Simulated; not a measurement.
Timings for Si2H4O4: PBE, RPA@PBE and more

Si2H4O4 (SMILES O[Si]O.O[Si]O) has 10 atoms, and is taken here as neutral and with spin multiplicity 1. A run at the RPA@PBE/aug-pcseg-1 level (182 basis functions) finished in 16 s, on 1 thread of an Intel Xeon at 2.7 GHz.

Neighbour distances: Si–O 1.61 to 1.68 Å, O–H 0.95 to 0.97 Å. No bond of normal length joins SiH2O2 and SiH2O2, which come within 1.82 Å. Single points, run with an electronic-structure code. Settings: aug-pcseg-1 (182 functions). Each run used 1 thread of an Intel Xeon at 2.7 GHz.

Method          Energy (hartree)  Correlation energy (hartree)  Wall time  Notes
PBE-D3(BJ)-ATM  −881.76421        –                             6.6 s
CAM-B3LYP       −882.29070        –                             13 s
PBE0-D4         −881.79378        –                             8.1 s
ωB97M-V         −882.23694        –                             25 s
MP2             −880.63709        −0.96541                      9.6 s      14 frozen orbitals
RPA@PBE         −881.07404        −1.46564                      16 s       14 frozen orbitals

With matching settings and hardware, ωB97M-V took about 3.8 times as long as PBE-D3(BJ)-ATM. No ratio to PBE-D3(BJ)-ATM is drawn for CAM-B3LYP, MP2 or RPA@PBE, since the runs differ in settings.

The RPA@PBE run was launched with:
    dft run run.yaml --threads 1 --pin off --max-ram 2610MiB --events-out events.jsonl --progress --plain --runs-dir runs

Times are wall-clock times, each measured once on a shared host, where other jobs can slow it. The program was a development build of December 2026, and later builds may differ in speed. Unless noted, its times include a search for a lower state from other starts. Results belong to these settings; their convergence is not shown here.
